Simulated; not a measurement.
# CH2BrSi: results and run times by method

CH2BrSi (SMILES C=[Si+]Br) has 5 atoms, and is taken here with a charge of +1 and with spin multiplicity 3, which need not be its ground state. A run at the CCSD(T)/def2-TZVPP level (149 basis functions) needed 51 s, on 2 threads of an Intel Xeon Platinum 8488C (Sapphire Rapids). Every run below took under a minute.

Neighbour distances: Si–Br 2.13 Å, Si–C 1.81 Å, C–H 1.09 Å. Single point, computed with an electronic-structure code. Settings: def2-TZVPP (149 functions); unrestricted. CCSD(T) (15 frozen orbitals) took 51 s on 2 threads of an Intel Xeon Platinum 8488C (Sapphire Rapids). Result: energy −2900.62888 hartree, correlation energy −0.53014 hartree.

Another geometry was used too. Neighbour distances: Si–Br 2.13 Å, Si–C 1.74 Å, C–H 1.09 Å. Single point, computed with an electronic-structure code. Settings: def2-SVP (74 functions); unrestricted; no search from other starts. r²SCAN-D4 took 1.5 s on 2 threads of an Intel Xeon Platinum 8488C (Sapphire Rapids). Result: energy −2902.04317 hartree.

The CCSD(T)/def2-TZVPP run was launched with `dft run input.yaml --threads 2 --pin off --max-ram 4350MiB --events-out events.jsonl --progress --plain --runs-dir runs`.

Times are wall-clock times, each measured once on a shared host, where other jobs can slow it. The times of the program are those of a development build of December 2026. Unless noted, its times include a search for a lower state from other starts. Results belong to these settings; their convergence is not shown here.
